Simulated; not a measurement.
# Timings for C3H9GaOSi: MP2 and CCSD(T)

C3H9GaOSi has 15 atoms, and is taken here as neutral and with spin multiplicity 1. A run at the CCSD(T)/def2-SVP level (151 basis functions) finished in 59 s, on 2 threads of an Arm Neoverse V2. Every run below took under a minute.

Neighbour distances include: Ga–Si 2.81 Å, Ga–C 1.96 to 2.03 Å, Si–C 1.89 Å, C–O 1.22 Å. Single points, computed with an electronic-structure code. Each one ran with 2 threads of an Arm Neoverse V2.

| Method | Basis | Energy (hartree) | Correlation energy (hartree) | Wall time | Notes |
| --- | --- | --- | --- | --- | --- |
| MP2 | def2-TZVPP (340 functions) | −2407.06066 | −1.10329 | 16 s | 18 frozen orbitals |
| CCSD(T) | def2-SVP (151 functions) | −2406.38628 | −1.00251 | 59 s | 18 frozen orbitals |

No ratio is drawn from the two times, since the runs differ in settings.

The CCSD(T)/def2-SVP run was launched with `dft run input.yaml --threads 2 --pin off --max-ram 5220MiB --events-out events.jsonl --progress --plain --runs-dir runs`.

Times are wall-clock times, each measured once on a shared host, where other jobs can slow it. The program was a development build of December 2026, and later builds may differ in speed. Unless noted, its times include a search for a lower state from other starts. Results belong to these settings; their convergence is not shown here.
